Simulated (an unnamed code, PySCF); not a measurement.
# C5H9NSSi at 3 levels of theory: results, times and hardware

C5H9NSSi (SMILES CSc1ccn([SiH3])c1) has 17 atoms, and is taken here as neutral and with spin multiplicity 1.

Neighbour distances include: C–S 1.76 to 1.82 Å, Si–N 1.75 Å, C–N 1.37 Å, C–C 1.36 to 1.42 Å. Single points, computed with the unnamed code. Each run used 4 threads of an Arm Neoverse V1.
- r²SCAN-D4 (def2-SVP, 165 functions; no search from other starts): 2.7 s; energy −937.78212 hartree
- HF (STO-3G, 57 functions): 0.28 s; energy −924.79771 hartree

No cost ratio is given, since the runs differ in settings.

Neighbour distances include: C–S 1.76 to 1.82 Å, Si–N 1.75 Å, C–N 1.37 Å, C–C 1.36 to 1.42 Å. NMR calculation with field gradients, run with PySCF 2.14.0 (with in-house routines). Settings: pcSseg-1 (195 functions); density fitting; PBE0. Result: mean C shielding 83.4 ppm, mean H shielding 27.12 ppm, HOMO–LUMO gap 5.77 eV.

The r²SCAN-D4/def2-SVP run was launched with `dft run input.yaml --threads 4 --pin off --max-ram 7830MiB --events-out events.jsonl --progress --plain --runs-dir runs`.

Each time is the wall time of a single run on a shared host, where other jobs can slow it. The times of the unnamed code are those of a development build of December 2026. Unless noted, its times include a search for a lower state from other starts. The results hold for the settings shown, and need not be converged.
